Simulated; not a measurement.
# LiHfCPO7 at 2 levels of theory: results, times and hardware

The system is a periodic cell of composition LiHfCPO7. A run at the r²SCAN level (22 atoms, 4×4×3 k mesh) finished in 3.1 min, on 1 thread of an Intel Xeon Platinum 8488C (Sapphire Rapids). Every run below took under five minutes.

Cell: 22 atoms, space group P2_1, edges of 5.549, 6.599 and 8.843 Å, angles of 90°, 92.9° and 90°, 14.70 Å³ per atom. Single points with forces, stress, populations and field gradients, computed with an electronic-structure code. Settings: a 4×4×3 k mesh; no spin polarisation. Hardware for each run: 1 thread of an Intel Xeon Platinum 8488C (Sapphire Rapids).
- PBE (plane waves to 420 eV with PAW): 98 s; gap 4.90 eV, pressure 0.6 GPa, largest force 0.249 eV/Å
- r²SCAN (plane waves to 500 eV with PAW): 3.1 min; gap 5.43 eV, pressure −3.2 GPa, largest force 0.880 eV/Å

No cost ratio is given, since the runs differ in settings.

The r²SCAN run was launched with `dft run input.yaml --threads 1 --pin off --max-ram 2560MiB --backend cpu --events-out ev --progress --plain --runs-dir out`.

Each time is the wall time of a single run on a shared host, where other jobs can slow it. The program was a development build of December 2026, and later builds may differ in speed. Gaps are read on the k mesh, which can miss the band edges. The results hold for the settings shown, and need not be converged.
